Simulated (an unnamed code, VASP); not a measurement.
# What HSE06 cost for GaSe

The system is a crystal of composition GaSe. A run at the HSE06 level (2 atoms, 3×3×3 k mesh) finished in 85 s in VASP, with 1 MPI rank on an Intel Xeon Platinum 8559C (Emerald Rapids).

Starting cell: 2 atoms, space group Fm-3m, edges of 3.444 Å, angles of 60°, 14.45 Å³ per atom. Relaxation of cell and atoms, computed with the unnamed code. Settings: plane waves to 500 eV with PAW; an 8×8×8 k mesh; no spin polarisation; r²SCAN. Result: relaxed volume 20.60 Å³/atom, no gap.

Another cell: 2 atoms, space group Fm-3m, edges of 3.979 Å, angles of 60°, 22.26 Å³ per atom. Single point, run with VASP 6.6.1. Settings: plane waves to 520 eV with PAW (Ga_d, Se); a 3×3×3 k mesh; no spin polarisation. HSE06 took 85 s with 1 MPI rank on an Intel Xeon Platinum 8559C (Emerald Rapids). Result: no gap, pressure −4.6 GPa.

The time of HSE06 includes a first step with PBE, which took 3.4 s.

Each step of the HSE06 run was launched with `mpirun -np 1 vasp_std > vasp.out`.

Times are wall-clock times, each measured once on a shared host, where other jobs can slow it. The 3×3×3 mesh is coarse, and a denser one would cost more. Results belong to these settings; their convergence is not shown here.
